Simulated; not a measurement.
# C4H6N2O: results and run times by method

C4H6N2O (SMILES Cc1cncn1O) has 13 atoms, and is taken here as neutral and with spin multiplicity 1. A run at the CCSD(T)/def2-SVP level (128 basis functions) finished in 37 s, on 2 threads of an Arm Neoverse V2. Every run below took under a minute.

Neighbour distances include: N–O 1.37 Å, C–N 1.31 to 1.38 Å, C–C 1.38 to 1.48 Å, O–H 0.97 Å. Single points, run with an electronic-structure code. Hardware for each run: 2 threads of an Arm Neoverse V2.

| Method | Basis | Energy (hartree) | Correlation energy (hartree) | Wall time | Notes |
| --- | --- | --- | --- | --- | --- |
| MP2 | def2-TZVPP (301 functions) | −340.06829 | −1.28992 | 13 s | 7 frozen orbitals |
| CCSD(T) | def2-SVP (128 functions) | −339.51725 | −1.12634 | 37 s | 7 frozen orbitals |

No ratio is drawn from the two times, since the runs differ in settings.

Another geometry was used too. Neighbour distances include: N–O 1.38 Å, C–N 1.30 to 1.37 Å, C–C 1.37 to 1.48 Å, O–H 0.97 Å. Single point, run with an electronic-structure code. Settings: def2-SVP (128 functions); no search from other starts. r²SCAN-D4 took 3.3 s on 2 threads of an Arm Neoverse V2. Result: energy −340.25784 hartree, HOMO–LUMO gap 5.61 eV.

The CCSD(T)/def2-SVP run was launched with `dft run input.yaml --threads 2 --pin off --max-ram 5220MiB --events-out events.jsonl --progress --plain --runs-dir runs`.

Times are wall-clock times, each measured once on a host shared with other jobs, which makes it rough. The times of the program are those of a development build of December 2026. Unless noted, its times include a search for a lower state from other starts. The results hold for the settings shown, and need not be converged.
